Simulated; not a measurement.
# The cost of calculations on Ga32SnP31

The system is a supercell of composition Ga32SnP31. A run at the HSE06 level (64 atoms, 1×1×1 shifted k mesh) took 68 s, on one NVIDIA GB300 GPU and 8 threads of an Arm Neoverse V2. Every run below took under five minutes.

Cell: 64 atoms, edges of 10.877 Å, angles of 90°, 20.11 Å³ per atom. Single point with forces, populations and analysis of states, computed with an electronic-structure code. Settings: plane waves to 420 eV with PAW; a 1×1×1 shifted k mesh; spin-polarised; symmetry off. HSE06 took 68 s on one NVIDIA GB300 GPU and 8 threads of an Arm Neoverse V2. Result: largest force 0.261 eV/Å.

At one k point in this cell, the results of HSE06 may be off.

Starting cell: 64 atoms, edges of 10.877 Å, angles of 90°, 20.11 Å³ per atom. Its atoms' positions may differ from those above. Relaxation of the atoms, computed with an electronic-structure code. Further output: populations. Settings: plane waves to 420 eV with PAW; a 1×1×1 shifted k mesh; spin-polarised; symmetry off. PBEsol took 11 s on one NVIDIA GB300 GPU and 8 threads of an Arm Neoverse V2. Result: gap 0.14 eV, net moment 1.00 μB.

The HSE06 run was launched with `dft run in.yaml --threads 8 --pin off --max-ram 118750MiB --runs-dir r --events-out ev --progress --plain --backend cuda --devices 0,`.

Times are wall-clock times, each measured once on a host shared with other jobs, which makes it rough. Other jobs may have used the GPU too. The times of the program are those of a development build of December 2026. With spin, its times can include a search for a lower state. Gaps lie between the cell's highest filled and lowest empty level on the k mesh. Results belong to these settings; their convergence is not shown here.
